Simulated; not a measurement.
# What r²SCAN and PBE0 cost for SiN2H3

SiN2H3 (SMILES N1[NH2+][Si]1) has 6 atoms, and is taken here with a charge of +1 and with spin multiplicity 3, which need not be its ground state. A run at the PBE0/def2-TZVPD level (144 basis functions) finished in 22 s, on 1 thread of an Intel Xeon at 2.5 GHz (Skylake/Cascade Lake).

Neighbour distances: Si–N 1.69 to 2.02 Å, N–N 1.42 Å, N–H 1.02 to 1.03 Å. Single point, run with an electronic-structure code. Settings: def2-TZVPD (144 functions); unrestricted. PBE0 took 22 s on 1 thread of an Intel Xeon at 2.5 GHz (Skylake/Cascade Lake). Result: energy −400.15846 hartree.

Another geometry was used too. Neighbour distances: Si–N 1.68 to 2.10 Å, N–N 1.43 Å, N–H 1.01 to 1.02 Å. Single point, computed with an electronic-structure code. Settings: def2-SVP (61 functions); unrestricted; no search from other starts. r²SCAN-D4 took 6.0 s on 1 thread of an Intel Xeon at 2.5 GHz (Skylake/Cascade Lake). Result: energy −400.08268 hartree.

The PBE0/def2-TZVPD run was launched with `dft run input.yaml --threads 1 --pin off --max-ram 2610MiB --events-out events.jsonl --progress --plain --runs-dir runs`.

Times are wall-clock times, each measured once on a host shared with other jobs, which makes it rough. The program was a development build of December 2026, and later builds may differ in speed. Unless noted, its times include a search for a lower state from other starts. Results belong to these settings; their convergence is not shown here.
